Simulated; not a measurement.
# The cost of calculations on CH5GeSi

CH5GeSi (SMILES [SiH3][CH]=[GeH]) has 8 atoms, and is taken here as neutral and with spin multiplicity 2. A run at the r²SCAN-D4/def2-SVP level (89 basis functions) finished in 3.3 s, on 2 threads of an Arm Neoverse V1. Every run below took under ten seconds.

Neighbour distances include: Ge–C 1.92 Å, Si–C 1.87 Å, Ge–H 1.63 Å, Si–H 1.47 Å. Single points, computed with an electronic-structure code. Settings: unrestricted. Each run used 2 threads of an Arm Neoverse V1.

| Method | Basis | Energy (hartree) | Wall time | Notes |
| --- | --- | --- | --- | --- |
| r²SCAN-D4 | def2-SVP (89 functions) | −2407.06989 | 3.3 s | no search from other starts |
| HF | STO-3G (37 functions) | −2377.57349 | 0.24 s |  |

No cost ratio is given, since the runs differ in settings. ⟨S²⟩ of the unrestricted determinant reaches 1.02, against 0.75 for a pure spin state.

The r²SCAN-D4/def2-SVP run was launched with `dft run input.yaml --threads 2 --pin off --max-ram 4350MiB --events-out events.jsonl --progress --plain --runs-dir runs`.

Times are wall-clock times, each measured once on a shared host, where other jobs can slow it. The times of the program are those of a development build of December 2026. Unless noted, its times include a search for a lower state from other starts. Results belong to these settings; their convergence is not shown here.
